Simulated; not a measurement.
# Timings for TaRh3: PBE and r²SCAN

The system is a crystal of composition TaRh3. A run at the r²SCAN level (8 atoms, 9×9×8 k mesh) finished in 61 s, on 1 thread of an Arm Neoverse V1.

Cell: 8 atoms, space group P6_3/mmc, edges of 5.539, 5.539 and 4.438 Å, angles of 90°, 90° and 120°, 14.74 Å³ per atom. Single points with forces and stress, run with an electronic-structure code. Settings: a 9×9×8 k mesh; no spin polarisation. Each run used 1 thread of an Arm Neoverse V1.
- PBE (plane waves to 420 eV with PAW; also bands on a path, DOS, Bader charges, populations and fields on a grid): 3.3 min; no gap, pressure 0.0 GPa, largest force 0.000 eV/Å
- r²SCAN (plane waves to 500 eV with PAW): 61 s; no gap, pressure −5.9 GPa, largest force 0.015 eV/Å

No cost ratio is given, since the runs differ in settings.

The r²SCAN run was launched with `dft run input.yaml --threads 1 --pin off --max-ram 2560MiB --backend cpu --events-out ev --progress --plain --runs-dir out`.

Times are wall-clock times, each measured once on a host shared with other jobs, which makes it rough. The program was a development build of December 2026, and later builds may differ in speed. Results belong to these settings; their convergence is not shown here.
